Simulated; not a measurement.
# What MP2 and CCSD(T) cost for AlSiNH2F2

AlSiNH2F2 (SMILES [F][Al]([F])[NH][SiH]) has 7 atoms, and is taken here as neutral and with spin multiplicity 1. A run at the CCSD(T)/def2-SVP level (88 basis functions) took 15 s, on 1 thread of an Intel Xeon at 2.5 GHz (Skylake/Cascade Lake). Every run below took under a minute.

Neighbour distances include: Al–F 1.65 Å, Si–N 1.75 Å, Al–N 1.79 Å, Si–H 1.54 Å. Single points, computed with an electronic-structure code. Hardware for each run: 1 thread of an Intel Xeon at 2.5 GHz (Skylake/Cascade Lake).

| Method | Basis | Energy (hartree) | Correlation energy (hartree) | Wall time | Notes |
| --- | --- | --- | --- | --- | --- |
| MP2 | def2-TZVPP (205 functions) | −786.54104 | −0.88347 | 18 s | 13 frozen orbitals |
| CCSD(T) | def2-SVP (88 functions) | −785.86304 | −0.72040 | 15 s | 13 frozen orbitals |

No cost ratio is given, since the runs differ in settings.

The CCSD(T)/def2-SVP run was launched with `dft run input.yaml --threads 1 --pin off --max-ram 2610MiB --events-out events.jsonl --progress --plain --runs-dir runs`.

Each time is the wall time of a single run on a host shared with other jobs, which makes it rough. The times of the program are those of a development build of December 2026. Unless noted, its times include a search for a lower state from other starts. The results hold for the settings shown, and need not be converged.
